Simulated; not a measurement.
GaSiNH6F at 2 levels of theory: results, times and hardware

GaSiNH6F (SMILES [NH3+][SiH2][GaH][F]) has 10 atoms, and is taken here with a charge of +1 and with spin multiplicity 1. A run at the r²SCAN-D4/def2-SVP level (108 basis functions) needed 7.0 s, on 1 thread of an Intel Xeon at 2.5 GHz (Skylake/Cascade Lake). Every run below took under ten seconds.

Neighbour distances include: Ga–Si 2.49 Å, Ga–F 1.78 Å, Si–N 1.96 Å, Ga–H 1.55 Å. Single points, run with an electronic-structure code. Each one ran with 1 thread of an Intel Xeon at 2.5 GHz (Skylake/Cascade Lake).

Method     Basis                     Energy (hartree)  HOMO–LUMO gap (eV)  Wall time  Notes
r²SCAN-D4  def2-SVP (108 functions)  −2371.79335       5.11                7.0 s      no search from other starts
HF         STO-3G (43 functions)     −2341.63421       –                   2.9 s

No ratio is drawn from the two times, since the runs differ in settings. A busy host probably lengthened the run of HF/STO-3G.

The r²SCAN-D4/def2-SVP run was launched with:
    dft run input.yaml --threads 1 --pin off --max-ram 2610MiB --events-out events.jsonl --progress --plain --runs-dir runs

Times are wall-clock times, each measured once on a host shared with other jobs, which makes it rough. The program was a development build of December 2026, and later builds may differ in speed. Unless noted, its times include a search for a lower state from other starts. The results hold for the settings shown, and need not be converged.
